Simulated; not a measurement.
# How long does CCSD(T) take for C3H9ClHfO3?

C3H9ClHfO3 has 17 atoms, and is taken here as neutral and with spin multiplicity 1. A run at the CCSD(T)/def2-SVP level (168 basis functions) took 1.9 min, on 8 threads of an Intel Xeon at 2.5 GHz (Skylake/Cascade Lake). Every run below took under five minutes.

Neighbour distances: Hf–Cl 2.39 Å, Hf–O 1.92 Å, C–O 1.38 Å, C–H 1.10 Å. Single points, run with an electronic-structure code. Settings: core potential. Each one ran with 8 threads of an Intel Xeon at 2.5 GHz (Skylake/Cascade Lake).

| Method | Basis | Energy (hartree) | Dipole (D) | Wall time | Notes |
| --- | --- | --- | --- | --- | --- |
| LDA | def2-TZVPP | −849.71077 | 3.43 | 7.6 s | also forces |
| PBE-D4 | def2-TZVPP | −853.48725 | 3.32 | 9.9 s | also forces |
| B97M-V | def2-TZVPP | −853.87249 | 3.26 | 26 s | also forces |
| r²SCAN-D4 | def2-TZVPP | −853.86334 | 3.39 | 15 s | also forces |
| B3LYP-D4 | def2-TZVPP | −854.11453 | 3.35 | 18 s | also forces |
| PBE0-D4 | def2-TZVPP | −853.50487 | 3.35 | 18 s | also forces |
| ωB97M-V | def2-TZVPP | −853.81279 | 3.33 | 36 s | also forces |
| PBE-QIDH | def2-TZVPP | −853.28831 | – | 21 s |  |
| MP2 | def2-TZVPP | −852.58814 | – | 21 s |  |
| CCSD(T) | def2-SVP (168 functions) | −851.70373 | – | 1.9 min |  |

On like hardware and at like settings, r²SCAN-D4/def2-TZVPP took about 1.6 times as long as PBE-D4/def2-TZVPP, and ωB97M-V/def2-TZVPP about 3.6 times. No ratio to PBE-D4/def2-TZVPP is drawn for PBE-QIDH/def2-TZVPP, MP2/def2-TZVPP or CCSD(T)/def2-SVP, since the runs differ in settings.

The CCSD(T)/def2-SVP run was launched with `dft run input.yaml --threads 8 --pin off --max-ram 18432MiB --backend cpu --events-out ev --progress --plain --runs-dir out`.

Times are wall-clock times, each measured once on a shared host, where other jobs can slow it. The times of the program are those of a development build of December 2026. Unless noted, its times include a search for a lower state from other starts. Results belong to these settings; their convergence is not shown here.
